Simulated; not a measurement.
# How long does RPA@PBE take for Mn2Cu3?

Mn2Cu3 has 5 atoms, and is taken here with a charge of −1 and with spin multiplicity 9, which need not be its ground state. A run at the RPA@PBE/def2-TZVPD level (240 basis functions) finished in 27 s, on 4 threads of an Arm Neoverse V1, building on an earlier run. Every run below took under five minutes.

Neighbour distances: Cu–Cu 2.32 Å, Mn–Cu 2.52 to 2.58 Å, Mn–Mn 2.78 Å. Single points, run with an electronic-structure code. Settings: def2-TZVPD (240 functions); unrestricted; no search from other starts; started from an earlier run. Each run used 4 threads of an Arm Neoverse V1.

| Method | Energy (hartree) | Correlation energy (hartree) | Wall time | Notes |
| --- | --- | --- | --- | --- |
| PBE-D4 | −7222.53235 | – | 15 s | also forces |
| r²SCAN-D4 | −7223.62887 | – | 34 s |  |
| LC-ωPBE | −7222.59688 | – | 56 s |  |
| PBE0-D4 | −7222.52043 | – | 30 s |  |
| r²SCANh-D4 | −7223.52840 | – | 46 s |  |
| PBE-QIDH | −7221.33086 | – | 59 s | 37 frozen orbitals |
| MP2 | −7218.56565 | −2.08945 | 65 s | 37 frozen orbitals |
| RPA@PBE | −7219.04490 | −2.97223 | 27 s | 37 frozen orbitals |

No ratio to PBE-D4 is drawn for the higher levels, since the runs differ in settings. The highest filled level lies above zero in at least one run, where the extra charge is then held only by the finite basis. ⟨S²⟩ of the unrestricted determinant reaches 22.51, against 20.00 for a pure spin state.

The RPA@PBE run was launched with `dft run in.yaml --threads 4 --pin off --events-out ev --progress --plain --max-ram 4787MiB`.

Each time is the wall time of a single run on a host shared with other jobs, which makes it rough. The program was a development build of December 2026, and later builds may differ in speed. Results belong to these settings; their convergence is not shown here.
